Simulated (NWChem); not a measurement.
# C2H4NP: results and run times by method

C2H4NP (SMILES CNC#P) has 8 atoms, and is taken here as neutral and with spin multiplicity 1. A run at the MP2/6-311+G** level (120 basis functions) needed 65 s in NWChem, on 1 thread of an Intel Xeon 6975P-C (Granite Rapids).

Neighbour distances: C–P 1.56 Å, C–N 1.32 to 1.45 Å, N–H 1.01 Å, C–H 1.09 to 1.10 Å. Single points with forces, run with NWChem 7.3.0. Hardware for each run: 1 thread of an Intel Xeon 6975P-C (Granite Rapids).
- HF (pcseg-1, 80 functions): 12 s; energy −473.13069 hartree, HOMO–LUMO gap 10.70 eV, dipole 3.41 D
- B3LYP (pcseg-2, 180 functions): 96 s; energy −474.76317 hartree, HOMO–LUMO gap 4.60 eV, dipole 3.41 D
- PBE0 (def2-SVP, 80 functions): 24 s; energy −474.17696 hartree, dipole 3.54 D
- MP2 (6-311+G**, 120 functions; 8 frozen orbitals): 65 s; energy −473.81372 hartree, correlation energy −0.58113 hartree

No ratio to HF/pcseg-1 is drawn for B3LYP/pcseg-2, PBE0/def2-SVP or MP2/6-311+G**, since the runs differ in settings.

The MP2/6-311+G** run was launched with `nwchem c2h4np.nw > c2h4np.out`.

Times are wall-clock times, each measured once on a shared host, where other jobs can slow it. The results hold for the settings shown, and need not be converged.
